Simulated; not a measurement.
# Timings for ZnGaNHBr: BLYP, CCSD(T) and more

ZnGaNHBr has 5 atoms, and is taken here as neutral and with spin multiplicity 1. A run at the CCSD(T)/def2-TZVPP level (205 basis functions) took 2.1 min, on 4 threads of an Arm Neoverse V2. Every run below took under five minutes.

Neighbour distances: Zn–Br 2.23 Å, Ga–N 1.87 Å, Zn–N 1.82 Å, N–H 1.02 Å. Single points, computed with an electronic-structure code. Hardware for each run: 4 threads of an Arm Neoverse V2.

| Method | Basis | Energy (hartree) | Correlation energy (hartree) | HOMO–LUMO gap (eV) | Dipole (D) | Wall time | Notes |
| --- | --- | --- | --- | --- | --- | --- | --- |
| BLYP-D4 | def2-TZVPP (205 functions) | −6334.06242 | – | 3.57 | – | 1.8 s |  |
| revPBE-D4 | def2-TZVPP (205 functions) | −6333.38930 | – | 3.62 | – | 1.8 s |  |
| B97M-V | def2-TZVPP (205 functions) | −6332.67333 | – | 3.78 | – | 8.0 s |  |
| r²SCAN-D4 | def2-TZVPP (205 functions) | −6333.80606 | – | 3.99 | 2.14 | 4.9 s | also forces |
| HSE06-D4 | def2-TZVPP (205 functions) | −6333.01572 | – | 4.50 | – | 4.1 s |  |
| PBE0-D4 | def2-TZVPP (205 functions) | −6333.01584 | – | 5.26 | – | 3.8 s |  |
| r²SCAN0-D4 | def2-TZVPP (205 functions) | −6333.73079 | – | 5.51 | – | 6.0 s |  |
| PBE-QIDH | def2-TZVPP (205 functions) | −6332.10775 | – | – | – | 6.0 s | 28 frozen orbitals |
| MP2 | def2-QZVPP (365 functions) | −6330.56039 | −1.80637 | – | – | 16 s | 28 frozen orbitals |
| RPA@PBE | def2-TZVPP (205 functions) | −6330.18128 | −1.65372 | – | – | 3.8 s | 28 frozen orbitals |
| CCSD(T) | def2-TZVPP (205 functions) | −6329.80627 | −1.18687 | – | – | 2.1 min | 28 frozen orbitals |

On like hardware and at like settings, PBE-QIDH/def2-TZVPP took about 3.4 times as long as BLYP-D4/def2-TZVPP, RPA@PBE/def2-TZVPP about 2.1 times and CCSD(T)/def2-TZVPP about 70 times. No ratio to BLYP-D4/def2-TZVPP is drawn for r²SCAN-D4/def2-TZVPP or MP2/def2-QZVPP, since the runs differ in settings.

The CCSD(T)/def2-TZVPP run was launched with `dft run in.yaml --threads 4 --pin off --events-out ev --progress --plain --max-ram 10444MiB`.

Times are wall-clock times, each measured once on a host shared with other jobs, which makes it rough. The program was a development build of December 2026, and later builds may differ in speed. Unless noted, its times include a search for a lower state from other starts. The results hold for the settings shown, and need not be converged.
